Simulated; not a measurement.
# What PBE and HSE06 cost for Ga32NO47

The system is a supercell of composition Ga32NO47. A run at the HSE06 level (80 atoms, 1×1×1 k mesh) finished in 9.5 min, on 8 threads of an Intel Xeon at 2.5 GHz (Skylake/Cascade Lake), building on an earlier run. Every run below took under ten minutes.

Cell: 80 atoms, edges of 10.798 Å, angles of 55.9°, 10.06 Å³ per atom. Single points with forces, computed with an electronic-structure code. Settings: a 1×1×1 k mesh; spin-polarised; total moment held.

| Method | Basis | Gap (eV) | Largest force (eV/Å) | Net moment (μB) | Wall time | Hardware | Notes |
| --- | --- | --- | --- | --- | --- | --- | --- |
| PBE | PAW (an earlier set), 420 eV | 0.87 | 0.010 | 1.00 | 2.5 s | 1 × NVIDIA H100 + 4 threads, AMD EPYC 7R13 (Zen 3) | started from an earlier run |
| r²SCAN | PAW (an earlier set), 500 eV | 1.59 | 0.249 | 1.00 | 4.1 s | 1 × NVIDIA H100 + 4 threads, AMD EPYC 7R13 (Zen 3) |  |
| HSE06 | PAW (an earlier set), 420 eV | 2.69 | 0.380 | 1.00 | 9.5 min | 8 threads, Intel Xeon at 2.5 GHz (Skylake/Cascade Lake) | started from an earlier run; also populations, field gradients and analysis of states |
| HSE06 | PAW (an earlier set), 420 eV | 2.69 | 0.380 | 1.00 | 54 s | 1 × NVIDIA H100 + 4 threads, AMD EPYC 7R13 (Zen 3) | started from an earlier run; also populations, field gradients and analysis of states |

No ratio to PBE is drawn for r²SCAN, HSE06 (CPU) or HSE06 (GPU), since the runs differ in hardware or settings. The gap is 1.82 eV wider with HSE06 (CPU) than with PBE.

The HSE06 (CPU) run was launched with `dft run input.yaml --threads 8 --pin off --max-ram 19783MiB --backend cpu --events-out ev --progress --plain --runs-dir out`.

Times are wall-clock times, each measured once on a shared host, where other jobs can slow it. Other jobs may have used the GPU too. The program was a development build of December 2026, and later builds may differ in speed. With spin, its times can include a search for a lower state. Gaps lie between the cell's highest filled and lowest empty level on the k mesh. The 1×1×1 mesh is coarse, and a denser one would cost more. Results belong to these settings; their convergence is not shown here.
